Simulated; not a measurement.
# What PBE and HSE06 cost for PbSnTe2

The system is a crystal of composition PbSnTe2. A run at the HSE06 level (4 atoms, 4×4×4 k mesh) needed 2.2 min, on 2 threads of an Intel Xeon Platinum 8488C (Sapphire Rapids). Every run below took under five minutes.

Cell: 4 atoms, space group P4/mmm, edges of 4.533, 4.533 and 6.426 Å, angles of 90°, 33.01 Å³ per atom. Single points with forces, stress and bands on a path, run with an electronic-structure code. Settings: no spin polarisation. Each one ran with 2 threads of an Intel Xeon Platinum 8488C (Sapphire Rapids).

| Method | Basis | k mesh | Gap (eV) | Pressure (GPa) | Wall time | Notes |
| --- | --- | --- | --- | --- | --- | --- |
| PBE | PAW, 420 eV | 6×6×4 | 0.03 | 1.5 | 6.4 s |  |
| r²SCAN | PAW, 500 eV | 6×6×4 | 0.17 | 0.9 | 7.4 s |  |
| HSE06 | PAW, 420 eV | 4×4×4 | 0.30 | 0.5 | 2.2 min | also fields on a grid |
| PBE0 | PAW, 420 eV | 4×4×4 | 0.83 | 0.6 | 2.4 min |  |

No ratio to PBE is drawn for r²SCAN, HSE06 or PBE0, since the runs differ in settings.

Starting cell: 4 atoms, space group P4/mmm, edges of 4.518, 4.518 and 6.404 Å, angles of 90°, 32.68 Å³ per atom. Relaxation of cell and atoms, run with an electronic-structure code. Further output: fields on a grid. Settings: plane waves to 500 eV with PAW; a 6×6×4 k mesh; no spin polarisation. r²SCAN+rVV10 took 39 s on 2 threads of an Intel Xeon Platinum 8488C (Sapphire Rapids). Result: relaxed volume 33.01 Å³/atom, gap 0.14 eV.

The HSE06 run was launched with `dft run input.yaml --threads 2 --pin off --max-ram 2211MiB --backend cpu --events-out ev --progress --plain --runs-dir out`.

Each time is the wall time of a single run on a shared host, where other jobs can slow it. The times of the program are those of a development build of December 2026. Gaps are read on the k mesh, which can miss the band edges. The results hold for the settings shown, and need not be converged.
